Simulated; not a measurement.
How long does r²SCAN take for C3H3F2Li?

C3H3F2Li has 9 atoms, and is taken here as neutral and with spin multiplicity 1. A run at the r²SCAN-D4/def2-SVP level (94 basis functions) needed 1.9 s, on 2 threads of an Arm Neoverse V1. Every run below took under ten seconds.

Neighbour distances include: C–F 1.38 to 1.44 Å, C–C 1.33 to 1.49 Å, Li–F 1.89 Å, Li–C 1.93 to 2.32 Å. Single points, run with an electronic-structure code. Each one ran with 2 threads of an Arm Neoverse V1.

Method     Basis                    Energy (hartree)  Wall time  Notes
r²SCAN-D4  def2-SVP (94 functions)  −322.87966        1.9 s      no search from other starts
HF         STO-3G (33 functions)    −317.34804        0.14 s

No ratio is drawn from the two times, since the runs differ in settings.

The r²SCAN-D4/def2-SVP run was launched with:
    dft run input.yaml --threads 2 --pin off --max-ram 4350MiB --events-out events.jsonl --progress --plain --runs-dir runs

Times are wall-clock times, each measured once on a host shared with other jobs, which makes it rough. The times of the program are those of a development build of December 2026. Unless noted, its times include a search for a lower state from other starts. The results hold for the settings shown, and need not be converged.
